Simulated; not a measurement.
# Timings for ZnSiNH4: r²SCAN, CCSD(T) and more

ZnSiNH4 has 7 atoms, and is taken here with a charge of +1 and with spin multiplicity 1. A run at the CCSD(T)/def2-TZVP level (140 basis functions) took 44 s, on 1 thread of an Intel Xeon Platinum 8259CL (Cascade Lake). Every run below took under a minute.

Neighbour distances: Zn–Si 2.61 Å, Si–N 1.68 Å, Si–H 1.48 Å, N–H 1.02 Å. Single points, run with an electronic-structure code. Each one ran with 1 thread of an Intel Xeon Platinum 8259CL (Cascade Lake).
- PBE0 (def2-TZVPD, 167 functions; also forces): 9.0 s; energy −2125.40068 hartree, HOMO–LUMO gap 4.56 eV
- CCSD(T) (def2-TZVP, 140 functions; 11 frozen orbitals): 44 s; energy −2124.27479 hartree, correlation energy −0.94577 hartree

No cost ratio is given, since the runs differ in settings.

Another geometry was used too. Neighbour distances: Zn–Si 2.55 Å, Si–N 1.69 Å, Si–H 1.46 Å, N–H 1.01 Å. Single point, computed with an electronic-structure code. Settings: def2-SVP (83 functions); no search from other starts. r²SCAN-D4 took 2.4 s on 1 thread of an Intel Xeon Platinum 8259CL (Cascade Lake). Result: energy −2125.32958 hartree, HOMO–LUMO gap 3.13 eV.

The CCSD(T)/def2-TZVP run was launched with `dft run input.yaml --threads 1 --pin off --max-ram 2610MiB --events-out events.jsonl --progress --plain --runs-dir runs`.

Each time is the wall time of a single run on a shared host, where other jobs can slow it. The times of the program are those of a development build of December 2026. Unless noted, its times include a search for a lower state from other starts. Results belong to these settings; their convergence is not shown here.
